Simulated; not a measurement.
# LiB15P15 at 3 levels of theory: results, times and hardware

The system is a supercell of composition LiB15P15. A run at the HSE06 level (31 atoms, 1×1×1 shifted k mesh) took 36 s, on 8 threads of an Arm Neoverse V1, building on an earlier run. Every run below took under a minute.

Cell: 31 atoms, edges of 7.878 Å, angles of 109.5°, 12.14 Å³ per atom. Single points with forces, run with an electronic-structure code. Settings: a 1×1×1 shifted k mesh; spin-polarised; total moment held. Hardware for each run: 8 threads of an Arm Neoverse V1.

| Method | Basis | Gap (eV) | Largest force (eV/Å) | Net moment (μB) | Wall time | Notes |
| --- | --- | --- | --- | --- | --- | --- |
| PBE | PAW (an earlier set), 550 eV | 0.14 | 0.022 | 1.00 | 6.2 s |  |
| r²SCAN | PAW (an earlier set), 500 eV | 0.28 | 0.075 | 1.00 | 8.8 s |  |
| HSE06 | PAW (an earlier set), 420 eV | – | 0.147 | – | 36 s | started from an earlier run; also populations, field gradients and analysis of states |

No ratio to PBE is drawn for r²SCAN or HSE06, since the runs differ in settings. At one k point in this cell, the results of HSE06 may be off.

The HSE06 run was launched with `dft run input.yaml --threads 8 --pin off --max-ram 19783MiB --backend cpu --events-out ev --progress --plain --runs-dir out`.

Times are wall-clock times, each measured once on a host shared with other jobs, which makes it rough. The times of the program are those of a development build of December 2026. With spin, its times can include a search for a lower state. Gaps lie between the cell's highest filled and lowest empty level on the k mesh. The 1×1×1 mesh is coarse, and a denser one would cost more. Results belong to these settings; their convergence is not shown here.
